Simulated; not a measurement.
FeAg: results and run times by method

The system is a crystal of composition FeAg. A run at the HSE06 level (2 atoms, 6×6×6 k mesh) took 87 s, on 1 thread of an Intel Xeon at 2.6 GHz (Ice Lake).

Cell: 2 atoms, space group Pm-3m, edges of 3.128 Å, angles of 90°, 15.30 Å³ per atom. Single points with forces and stress, run with an electronic-structure code. Hardware for each run: 1 thread of an Intel Xeon at 2.6 GHz (Ice Lake).

Method  Basis        k mesh    Gap (eV)  Pressure (GPa)  Net moment (μB)  Wall time  Notes
PBE     PAW, 420 eV  14×14×14  none      −10.3           –                4.1 s      no spin polarisation; also fields on a grid
r²SCAN  PAW, 500 eV  14×14×14  none      −15.0           –                7.7 s      no spin polarisation
HSE06   PAW, 420 eV  6×6×6     none      4.1             3.18             87 s       spin-polarised; also populations

No ratio to PBE is drawn for r²SCAN or HSE06, since the runs differ in settings.

The HSE06 run was launched with:
    dft run input.yaml --threads 1 --pin off --max-ram 2560MiB --backend cpu --events-out ev --progress --plain --runs-dir out

Times are wall-clock times, each measured once on a shared host, where other jobs can slow it. The times of the program are those of a development build of December 2026. Some runs may not have reached the lowest state. Results belong to these settings; their convergence is not shown here.
